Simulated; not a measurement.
The cost of calculations on CHFI

CHFI has 4 atoms, and is taken here with a charge of −1 and with spin multiplicity 1. A run at the CCSD(T)/def2-TZVPPD level (153 basis functions) took 50 s, on 2 threads of an Arm Neoverse V1.

Neighbour distances: C–I 2.41 Å, C–F 1.40 Å, C–H 1.12 Å. Single points, computed with an electronic-structure code. Settings: def2-TZVPPD (153 functions); core potential. Each one ran with 2 threads of an Arm Neoverse V1.

Method     Energy (hartree)  Correlation energy (hartree)  HOMO–LUMO gap (eV)  Wall time  Notes
PBE-D4     −436.14694        –                             –                   1.6 s
r²SCAN-D4  −436.34876        –                             –                   3.0 s
B3LYP-D4   −436.40235        –                             –                   2.3 s
PBE0-D4    −436.16673        –                             3.90                2.1 s
ωB97M-V    −436.23705        –                             –                   8.5 s
CCSD(T)    −435.49289        −0.93288                      –                   50 s       6 frozen orbitals

With matching settings and hardware, r²SCAN-D4 took about 1.9 times as long as PBE-D4, ωB97M-V about 5.5 times and CCSD(T) about 32 times.

The CCSD(T) run was launched with:
    dft run in.yaml --threads 2 --pin off --events-out ev --progress --plain --max-ram 4352MiB

Times are wall-clock times, each measured once on a shared host, where other jobs can slow it. The times of the program are those of a development build of December 2026. Unless noted, its times include a search for a lower state from other starts. The results hold for the settings shown, and need not be converged.
